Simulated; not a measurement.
# What revPBE and B3LYP5 cost for CH8BInSi

CH8BInSi (SMILES [BH2][In]([CH3])[SiH3]) has 12 atoms, and is taken here as neutral and with spin multiplicity 3, which need not be its ground state. A run at the B3LYP5/def2-mTZVPP level (141 basis functions) finished in 12 s, on 4 threads of an Intel Xeon Platinum 8488C (Sapphire Rapids). Every run below took under a minute.

Neighbour distances include: In–Si 2.39 Å, In–C 1.99 Å, In–B 2.05 Å, Si–H 1.37 Å. The geometry need not be a minimum. Single point with forces, run with an electronic-structure code. Settings: def2-mTZVPP (141 functions); unrestricted; core potential. B3LYP5 took 12 s on 4 threads of an Intel Xeon Platinum 8488C (Sapphire Rapids). Result: energy −547.09687 hartree, dipole 3.28 D.

Another geometry was used too. Neighbour distances include: In–Si 2.62 Å, In–C 2.15 Å, In–B 2.21 Å, Si–H 1.41 to 1.52 Å. The geometry need not be a minimum. Single point with forces, run with an electronic-structure code. Settings: def2-mTZVP (120 functions); restricted open-shell; no search from other starts; core potential. revPBE-D3(BJ) took 1.5 s on 4 threads of an Intel Xeon Platinum 8488C (Sapphire Rapids). Result: energy −547.24487 hartree, dipole 3.23 D.

The B3LYP5/def2-mTZVPP run was launched with `dft run in.yaml --threads 4 --pin off --events-out ev --progress --plain --max-ram 10444MiB`.

Each time is the wall time of a single run on a host shared with other jobs, which makes it rough. The times of the program are those of a development build of December 2026. Unless noted, its times include a search for a lower state from other starts. Results belong to these settings; their convergence is not shown here.
